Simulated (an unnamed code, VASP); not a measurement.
# What r²SCAN cost for CaZrN2

The system is a crystal of composition CaZrN2. A relaxation of cell and atoms at the r²SCAN+rVV10 level (8 atoms, 6×4×6 k mesh) finished in 2.9 min in the unnamed code, on 2 threads of an AMD EPYC 7R13 (Zen 3).

Starting cell: 8 atoms, space group Pmc2_1, edges of 3.712, 6.992 and 4.718 Å, angles of 90°, 15.31 Å³ per atom. Relaxation of cell and atoms, computed with the unnamed code. Further output: fields on a grid. Settings: plane waves to 500 eV with PAW; a 6×4×6 k mesh; no spin polarisation. r²SCAN+rVV10 took 2.9 min on 2 threads of an AMD EPYC 7R13 (Zen 3). Result: relaxed volume 15.53 Å³/atom, gap 1.71 eV.

The cell is the same as at the start above. Single point with forces, stress and fields on a grid, computed with VASP 6.6.1. Settings: plane waves to 600 eV with PAW (Ca_sv, N, Zr_sv); a 6×4×4 k mesh; no spin polarisation; PBEsol. Result: gap 1.20 eV, pressure 0.3 GPa, largest force 0.030 eV/Å.

The r²SCAN+rVV10 run was launched with `dft run input.yaml --threads 2 --pin off --max-ram 29491MiB --backend cpu --events-out ev --progress --plain --runs-dir out`.

Each time is the wall time of a single run on a shared host, where other jobs can slow it. The unnamed code was a development build of December 2026, and later builds may differ in speed. Gaps are read on the k mesh, which can miss the band edges. Results belong to these settings; their convergence is not shown here.
